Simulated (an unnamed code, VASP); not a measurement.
BHO2 at 4 levels of theory: results, times and hardware

The system is a periodic cell of composition BHO2. A relaxation of cell and atoms at the r²SCAN level (48 atoms, 4×4×4 k mesh) needed 10 min in the unnamed code, on 8 threads of an Intel Xeon at 2.5 GHz (Skylake/Cascade Lake).

Starting cell: 48 atoms, space group Pnma, edges of 9.626, 6.255 and 8.048 Å, angles of 90°, 10.10 Å³ per atom. Relaxations of cell and atoms, computed with the unnamed code. Settings: a 4×4×4 k mesh; no spin polarisation. Each one ran with 8 threads of an Intel Xeon at 2.5 GHz (Skylake/Cascade Lake).

Method  Basis        Relaxed volume (Å³/atom)  Gap (eV)  Wall time
PBE     PAW, 420 eV  11.97                     5.94      29 min
PBEsol  PAW, 420 eV  10.38                     5.98      17 min
r²SCAN  PAW, 500 eV  9.90                      6.88      10 min

No ratio to PBE is drawn for r²SCAN, since the runs differ in settings.

Another cell: 48 atoms, space group Pnma, edges of 9.558, 5.977 and 7.940 Å, angles of 90°, 9.45 Å³ per atom. Single points with forces and stress, computed with VASP 6.6.1. Settings: no spin polarisation.

Method  Basis                  k mesh  Gap (eV)  Pressure (GPa)  Largest force (eV/Å)  Hardware                                              Notes
LDA     PAW (B, H, O), 600 eV  2×4×2   5.96      −0.8            0.882                 1 MPI rank, Intel Xeon (Emerald Rapids)
r²SCAN  PAW (B, H, O), 580 eV  2×4×3   6.87      1.0             0.153                 1 × NVIDIA H100 + 4 MPI ranks, AMD EPYC 7R13 (Zen 3)  also field gradients

The r²SCAN (unnamed code) run was launched with:
    dft run input.yaml --threads 8 --pin off --max-ram 22528MiB --backend cpu --events-out ev --progress --plain --runs-dir out

Times are wall-clock times, each measured once on a host shared with other jobs, which makes it rough. The unnamed code was a development build of December 2026, and later builds may differ in speed. Gaps are read on the k mesh, which can miss the band edges. Results belong to these settings; their convergence is not shown here.
